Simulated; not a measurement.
Timings for CH6BFGe: PBE, CCSD(T) and more

CH6BFGe (SMILES [BH2][GeH]([CH3])[F]) has 10 atoms, and is taken here as neutral and with spin multiplicity 1. A run at the CCSD(T)/def2-TZVPP level (225 basis functions) needed 2.5 min, on 4 threads of an Arm Neoverse V1. Every run below took under five minutes.

Neighbour distances include: Ge–F 1.76 Å, Ge–C 1.95 Å, B–Ge 2.06 Å, Ge–H 1.55 Å. Single points, run with an electronic-structure code. Each one ran with 4 threads of an Arm Neoverse V1.

Method     Basis                       Energy (hartree)  Correlation energy (hartree)  HOMO–LUMO gap (eV)  Dipole (D)  Wall time  Notes
PBE-D4     def2-TZVPP (225 functions)  −2242.96875       –                             3.28                2.40        2.4 s      also forces
r²SCAN-D4  def2-TZVPP (225 functions)  −2243.39086       –                             3.92                2.49        4.6 s      also forces
PBE0-D4    def2-TZVPP (225 functions)  −2243.04171       –                             5.57                –           2.9 s
ωB97M-V    def2-TZVPP (225 functions)  −2243.29568       –                             9.68                2.52        12 s       also forces
ωB97X-V    def2-TZVPP (225 functions)  −2243.24723       –                             10.11               –           7.5 s
B2PLYP     def2-TZVPP (225 functions)  −2242.99687       –                             –                   –           5.5 s      12 frozen orbitals
MP2        def2-QZVPP (440 functions)  −2242.07528       −1.09069                      –                   –           29 s       12 frozen orbitals
CCSD(T)    def2-TZVPP (225 functions)  −2241.78112       −0.84650                      –                   –           2.5 min    12 frozen orbitals

With matching settings and hardware, r²SCAN-D4/def2-TZVPP took about 1.9 times as long as PBE-D4/def2-TZVPP, and ωB97M-V/def2-TZVPP about 4.9 times. No ratio to PBE-D4/def2-TZVPP is drawn for the other higher levels, since the runs differ in settings.

The CCSD(T)/def2-TZVPP run was launched with:
    dft run in.yaml --threads 4 --pin off --events-out ev --progress --plain --max-ram 10444MiB

Each time is the wall time of a single run on a shared host, where other jobs can slow it. The program was a development build of December 2026, and later builds may differ in speed. Unless noted, its times include a search for a lower state from other starts. Results belong to these settings; their convergence is not shown here.
